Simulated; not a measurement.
# How long does CCSD(T) take for C4H8BF?

C4H8BF (SMILES FB1CCCC1) has 14 atoms, and is taken here as neutral and with spin multiplicity 1. A run at the CCSD(T)/def2-SVP level (124 basis functions) finished in 24 s, on 2 threads of an Intel Xeon at 2.7 GHz.

Neighbour distances: B–F 1.33 Å, C–C 1.54 to 1.55 Å, B–C 1.58 Å, C–H 1.10 to 1.11 Å. Single points, computed with an electronic-structure code. Each one ran with 2 threads of an Intel Xeon at 2.7 GHz.

| Method | Basis | Energy (hartree) | Correlation energy (hartree) | Wall time | Notes |
| --- | --- | --- | --- | --- | --- |
| MP2 | def2-TZVPP (298 functions) | −281.46043 | −1.02635 | 14 s | 6 frozen orbitals |
| CCSD(T) | def2-SVP (124 functions) | −281.02300 | −0.90723 | 24 s | 6 frozen orbitals |

No cost ratio is given, since the runs differ in settings.

Another geometry was used too. Neighbour distances: B–F 1.32 Å, C–C 1.53 to 1.54 Å, B–C 1.58 Å, C–H 1.09 Å. Single point, computed with an electronic-structure code. Settings: def2-SVP (124 functions); no search from other starts. r²SCAN-D4 took 1.7 s on 2 threads of an Intel Xeon at 2.7 GHz. Result: energy −281.63517 hartree.

The CCSD(T)/def2-SVP run was launched with `dft run input.yaml --threads 2 --pin off --max-ram 4350MiB --events-out events.jsonl --progress --plain --runs-dir runs`.

Each time is the wall time of a single run on a shared host, where other jobs can slow it. The program was a development build of December 2026, and later builds may differ in speed. Unless noted, its times include a search for a lower state from other starts. Results belong to these settings; their convergence is not shown here.
